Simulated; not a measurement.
# SiAsH2 at 11 levels of theory: results, times and hardware

SiAsH2 has 4 atoms, and is taken here with a charge of +1 and with spin multiplicity 3, which need not be its ground state. A run at the CCSDTQ/cc-pVDZ level (55 basis functions) needed 46 s, on one NVIDIA H100 GPU and 2 threads of an AMD EPYC 7R13 (Zen 3). Every run below took under a minute.

Neighbour distances: Si–As 2.16 Å, Si–H 1.49 Å. Single points, run with an electronic-structure code.

| Method | Basis | Energy (hartree) | Correlation energy (hartree) | Wall time | Hardware | Notes |
| --- | --- | --- | --- | --- | --- | --- |
| PBE | cc-pVTZ (105 functions) | −2525.76528 | – | 2.4 s | 1 × NVIDIA H100 + 2 threads, AMD EPYC 7R13 (Zen 3) | unrestricted |
| r²SCAN | cc-pVTZ (105 functions) | −2526.21604 | – | 3.4 s | 1 × NVIDIA H100 + 2 threads, AMD EPYC 7R13 (Zen 3) | unrestricted |
| HF | cc-pVTZ (105 functions) | −2524.04539 | – | 1.8 s | 1 thread, AMD EPYC 7R13 (Zen 3) | unrestricted |
| B3LYP | cc-pVTZ (105 functions) | −2526.31832 | – | 4.1 s | 1 × NVIDIA H100 + 2 threads, AMD EPYC 7R13 (Zen 3) | unrestricted |
| PBE0 | cc-pVTZ (105 functions) | −2525.85996 | – | 6.0 s | 1 × NVIDIA H100 + 2 threads, AMD EPYC 7R13 (Zen 3) | unrestricted |
| ωB97M-V | cc-pVTZ (105 functions) | −2526.10668 | – | 6.5 s | 1 × NVIDIA H100 + 2 threads, AMD EPYC 7R13 (Zen 3) | unrestricted |
| B2PLYP | cc-pVTZ (105 functions) | −2525.72136 | – | 3.7 s | 1 × NVIDIA H100 + 2 threads, AMD EPYC 7R13 (Zen 3) | 19 frozen orbitals; unrestricted |
| RPA@PBE | cc-pVTZ (105 functions) | −2524.39544 | −0.38527 | 4.7 s | 1 × NVIDIA H100 + 2 threads, AMD EPYC 7R13 (Zen 3) | 19 frozen orbitals; unrestricted |
| CCSD(T) | cc-pVTZ (105 functions) | −2524.26862 | −0.22321 | 14 s | 1 × NVIDIA H100 + 2 threads, AMD EPYC 7R13 (Zen 3) | 19 frozen orbitals; unrestricted |
| CCSDT(Q) | cc-pVTZ (105 functions) | −2524.27041 | −0.22499 | 26 s | 1 × NVIDIA H100 + 2 threads, AMD EPYC 7R13 (Zen 3) | 19 frozen orbitals; unrestricted |
| CCSDTQ | cc-pVDZ (55 functions) | −2524.14121 | −0.18807 | 46 s | 1 × NVIDIA H100 + 2 threads, AMD EPYC 7R13 (Zen 3) | 19 frozen orbitals; restricted open-shell |

No ratio to PBE/cc-pVTZ is drawn for the higher levels, because of different settings or searches for a lower state. CCSDT(Q)/cc-pVTZ lies 1.79 millihartree below CCSD(T)/cc-pVTZ.

The CCSDTQ/cc-pVDZ run was launched with `dft run in.yaml --threads 2 --pin off --events-out ev --progress --plain --max-ram 16896MiB --backend cuda --devices 0, --max-vram 18GiB`.

Times are wall-clock times, each measured once on a host shared with other jobs, which makes it rough. Other jobs may have used the GPU too. The times of the program are those of a development build of December 2026. Unless noted, its times include a search for a lower state from other starts. Results belong to these settings; their convergence is not shown here.
